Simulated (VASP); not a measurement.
# How long does r²SCAN take for Rb3Ba?

The system is a crystal of composition Rb3Ba. A relaxation of cell and atoms at the r²SCAN level (4 atoms, 3×3×3 k mesh) finished in 8.9 min in VASP, with 1 MPI rank on an Intel Xeon.

Starting cell: 4 atoms, space group Pm-3m, edges of 6.830 Å, angles of 90°, 79.65 Å³ per atom. Relaxations of cell and atoms, computed with VASP 6.6.1. Settings: no spin polarisation.
- LDA (plane waves to 500 eV with PAW (Ba_sv, Rb_sv); 4×4×4 mesh): 4.2 min with 1 MPI rank on an AMD EPYC 7R13 (Zen 3); relaxed volume 69.82 Å³/atom, no gap
- r²SCAN (plane waves to 550 eV with PAW (Ba_sv, Rb_sv); 3×3×3 mesh): 8.9 min with 1 MPI rank on an Intel Xeon; relaxed volume 89.34 Å³/atom, no gap

No ratio is drawn from the two times, since the runs differ in hardware and settings. The time of r²SCAN includes a first relaxation with PBE, which took 91 s. A busy host probably lengthened the run of LDA.

Each step of the r²SCAN run was launched with `mpirun -np 1 vasp_std > vasp.out`.

Each time is the wall time of a single run on a shared host, where other jobs can slow it. The results hold for the settings shown, and need not be converged.
